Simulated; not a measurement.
Co3O2: results and run times by method

Co3O2 has 5 atoms, and is taken here as neutral and with spin multiplicity 2. A run at the MP2/def2-TZVP level (197 basis functions) needed 57 s, on 4 threads of an Arm Neoverse V1, building on an earlier run.

Neighbour distances: Co–Co 2.29 to 2.36 Å, Co–O 1.75 to 1.77 Å. Single points, computed with an electronic-structure code. Settings: unrestricted; no search from other starts. Hardware for each run: 4 threads of an Arm Neoverse V1.

Method     Basis                      Energy (hartree)  Correlation energy (hartree)  Wall time  Notes
BLYP-D4    def2-TZVP (197 functions)  −4299.16902       –                             29 s       started from an earlier run
revPBE-D4  def2-TZVP (197 functions)  −4298.59686       –                             31 s       started from an earlier run
r²SCAN-D4  def2-TZVP (197 functions)  −4298.78638       –                             2.1 min    started from an earlier run
HF         STO-3G (64 functions)      −4246.82547       –                             6.5 s
LC-ωPBE    def2-TZVP (197 functions)  −4298.14071       –                             66 s       started from an earlier run
PBE0-D4    def2-TZVP (197 functions)  −4297.98951       –                             1.8 min    started from an earlier run
MP2        def2-TZVP (197 functions)  −4295.89694       −2.02811                      57 s       17 frozen orbitals; started from an earlier run

No ratio to BLYP-D4/def2-TZVP is drawn for the higher levels, because of a start from an earlier run. ⟨S²⟩ of the unrestricted determinant reaches 8.42, against 0.75 for a pure spin state.

The MP2/def2-TZVP run was launched with:
    dft run in.yaml --threads 4 --pin off --events-out ev --progress --plain --max-ram 4787MiB

Each time is the wall time of a single run on a shared host, where other jobs can slow it. The program was a development build of December 2026, and later builds may differ in speed. The results hold for the settings shown, and need not be converged.
